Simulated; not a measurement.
# C2H7NSSi: results and run times by method

C2H7NSSi (SMILES C=C(N)S[SiH3]) has 12 atoms, and is taken here as neutral and with spin multiplicity 1. A run at the CCSD(T)/def2-TZVPP level (275 basis functions) took 1.7 min, on 4 threads of a virtual AMD Turin. Every run below took under five minutes.

Neighbour distances include: Si–S 2.14 Å, C–S 1.77 Å, C–N 1.39 Å, C–C 1.33 Å. Single points, run with an electronic-structure code. Hardware for each run: 4 threads of a virtual AMD Turin.

| Method | Basis | Energy (hartree) | Correlation energy (hartree) | HOMO–LUMO gap (eV) | Dipole (D) | Wall time | Notes |
| --- | --- | --- | --- | --- | --- | --- | --- |
| LDA | def2-TZVPP (275 functions) | −819.20201 | – | 4.38 | – | 1.6 s |  |
| BLYP-D4 | def2-TZVPP (275 functions) | −822.89035 | – | 4.44 | – | 2.0 s |  |
| B97M-V | def2-TZVPP (275 functions) | −822.75189 | – | 4.95 | – | 7.0 s |  |
| r²SCAN-D4 | def2-TZVPP (275 functions) | −822.80318 | – | 4.92 | 2.11 | 4.4 s | also forces |
| HSE06-D4 | def2-TZVPP (275 functions) | −822.49760 | – | 5.69 | – | 2.6 s |  |
| LC-ωPBE | def2-TZVPP (275 functions) | −822.63798 | – | 11.24 | – | 2.7 s |  |
| PBE0-D4 | def2-TZVPP (275 functions) | −822.51989 | – | 6.46 | – | 3.1 s |  |
| B2PLYP | def2-TZVPP (275 functions) | −822.56614 | – | – | – | 6.0 s | 13 frozen orbitals |
| MP2 | def2-QZVPP (521 functions) | −821.72554 | −0.90337 | – | – | 22 s | 13 frozen orbitals |
| RPA@PBE | def2-TZVPP (275 functions) | −822.15388 | −1.42100 | – | – | 4.2 s | 13 frozen orbitals |
| CCSD(T) | def2-TZVPP (275 functions) | −821.73044 | −0.93462 | – | – | 1.7 min | 13 frozen orbitals |

With matching settings and hardware, B2PLYP/def2-TZVPP took about 3.7 times as long as LDA/def2-TZVPP, RPA@PBE/def2-TZVPP about 2.6 times and CCSD(T)/def2-TZVPP about 63 times. No ratio to LDA/def2-TZVPP is drawn for r²SCAN-D4/def2-TZVPP or MP2/def2-QZVPP, since the runs differ in settings.

Each time is the wall time of a single run on a shared host, where other jobs can slow it. The program was a development build of December 2026, and later builds may differ in speed. Unless noted, its times include a search for a lower state from other starts. Results belong to these settings; their convergence is not shown here.
